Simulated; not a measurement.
# Timings for ZrSn7O16: PBE, HSE06 and more

The system is a supercell of composition ZrSn7O16. A run at the HSE06 level (24 atoms, 1×1×1 shifted k mesh) finished in 7.7 s, on 8 threads of an Intel Xeon 6975P-C (Granite Rapids), building on an earlier run. Every run below took under ten seconds.

Cell: 24 atoms, edges of 6.827, 6.827 and 6.476 Å, angles of 90°, 12.58 Å³ per atom. Single points with forces, run with an electronic-structure code. Settings: a 1×1×1 shifted k mesh; no spin polarisation. Each run used 8 threads of an Intel Xeon 6975P-C (Granite Rapids).

| Method | Basis | Gap (eV) | Largest force (eV/Å) | Wall time | Notes |
| --- | --- | --- | --- | --- | --- |
| PBE | PAW (an earlier set), 550 eV | 3.16 | 0.034 | 1.4 s |  |
| r²SCAN | PAW (an earlier set), 500 eV | 3.79 | 0.291 | 1.7 s |  |
| HSE06 | PAW (an earlier set), 420 eV | 4.95 | 0.305 | 7.7 s | started from an earlier run; also populations and analysis of states |

No ratio to PBE is drawn for r²SCAN or HSE06, since the runs differ in settings.

The HSE06 run was launched with `dft run input.yaml --threads 8 --pin off --max-ram 18841MiB --backend cpu --events-out ev --progress --plain --runs-dir out`.

Times are wall-clock times, each measured once on a shared host, where other jobs can slow it. The times of the program are those of a development build of December 2026. Gaps lie between the cell's highest filled and lowest empty level on the k mesh. The 1×1×1 mesh is coarse, and a denser one would cost more. The results hold for the settings shown, and need not be converged.
